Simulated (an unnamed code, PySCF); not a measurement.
What BP86 and PBE0 cost for C4H2N2S

C4H2N2S (SMILES C#Cc1ncns1) has 9 atoms, and is taken here as neutral and with spin multiplicity 1. An NMR calculation at the PBE0/aug-pcSseg-1 level (207 basis functions) needed 19 s in PySCF, on 1 thread of an Arm Neoverse V1.

Neighbour distances include: N–S 1.62 Å, C–S 1.76 Å, C–N 1.30 to 1.34 Å, C–C 1.20 to 1.39 Å. NMR calculations, run with PySCF 2.14.0 (with in-house routines). Settings: density fitting. Hardware for each run: 1 thread of an Arm Neoverse V1.

Method  Basis                          Mean C shielding (ppm)  Mean H shielding (ppm)  HOMO–LUMO gap (eV)  Wall time  Notes
BP86    aug-pcSseg-1 (207 functions)   51.6                    25.49                   3.67                30 s
PBE0    aug-pcSseg-1 (207 functions)   53.7                    25.45                   5.49                19 s
X3LYP   6-311+G(2d,p) (209 functions)  54.3                    25.91                   5.20                21 s       also field gradients

On like hardware and at like settings, PBE0/aug-pcSseg-1 took about 0.63 times as long as BP86/aug-pcSseg-1. A ratio under one can come from fewer iterations or a quieter host. No ratio to BP86/aug-pcSseg-1 is drawn for X3LYP/6-311+G(2d,p), since the runs differ in settings.

Neighbour distances include: N–S 1.62 Å, C–S 1.76 Å, C–N 1.30 to 1.34 Å, C–C 1.20 to 1.39 Å. Single point, run with the unnamed code. Settings: def2-SVP (112 functions); no search from other starts. r²SCAN-D4 result: energy −660.74147 hartree.

The r²SCAN-D4/def2-SVP run was launched with:
    dft run input.yaml --threads 2 --pin off --max-ram 4350MiB --events-out events.jsonl --progress --plain --runs-dir runs

Times are wall-clock times, each measured once on a host shared with other jobs, which makes it rough. The unnamed code was a development build of December 2026. The results hold for the settings shown, and need not be converged.
